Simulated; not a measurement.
How long does CCSD(T) take for NiI2?

NiI2 has 3 atoms, and is taken here as neutral and with spin multiplicity 1. A run at the CCSD(T)/def2-TZVPP level (164 basis functions) needed 23 s, on 4 threads of an Arm Neoverse V2, building on an earlier run. Every run below took under a minute.

Neighbour distances: Ni–I 2.33 Å. Single points, computed with an electronic-structure code. Settings: no search from other starts. Each run used 4 threads of an Arm Neoverse V2.

Method     Basis                       Energy (hartree)  Correlation energy (hartree)  HOMO–LUMO gap (eV)  Dipole (D)  Wall time  Notes
LDA        def2-TZVP (145 functions)   −2100.35445       –                             –                   –           0.75 s     core potential; started from an earlier run
PBE-D4     def2-TZVP (145 functions)   −2103.57250       –                             0.01                –           1.1 s      core potential; started from an earlier run
B97M-V     def2-TZVP (145 functions)   −2103.45479       –                             0.58                –           4.9 s      core potential; started from an earlier run
r²SCAN-D4  def2-TZVP (145 functions)   −2104.03441       –                             0.32                –           2.5 s      core potential; started from an earlier run
HF         STO-3G (72 functions)       −15191.43699      –                             10.30               –           3.0 s
BHLYP-D4   def2-TZVP (145 functions)   −2103.63010       –                             4.96                –           4.7 s      core potential; started from an earlier run
LC-ωPBE    def2-TZVP (145 functions)   −2103.66135       –                             6.99                –           3.7 s      core potential; started from an earlier run
PBE0-D4    def2-TZVP (145 functions)   −2103.59047       –                             2.63                2.19        2.7 s      core potential; started from an earlier run; also forces
B2PLYP     def2-TZVP (145 functions)   −2103.26143       –                             –                   –           3.5 s      13 frozen orbitals; core potential; started from an earlier run
MP2        def2-TZVP (145 functions)   −2101.76076       −1.60294                      –                   –           9.0 s      13 frozen orbitals; core potential; started from an earlier run
RPA@PBE    def2-TZVP (145 functions)   −2102.16674       −2.14341                      –                   –           12 s       13 frozen orbitals; core potential; started from an earlier run
CCSD(T)    def2-TZVPP (164 functions)  −2101.89682       −1.73394                      –                   –           23 s       13 frozen orbitals; core potential; started from an earlier run

No ratio to PBE-D4/def2-TZVP is drawn for the higher levels, because of different settings or a start from an earlier run. The T1 diagnostic reaches 0.069, so coupled cluster is less dependable here than usual.

The CCSD(T)/def2-TZVPP run was launched with:
    dft run in.yaml --threads 4 --pin off --events-out ev --progress --plain --max-ram 3916MiB

Each time is the wall time of a single run on a host shared with other jobs, which makes it rough. The times of the program are those of a development build of December 2026. The results hold for the settings shown, and need not be converged.
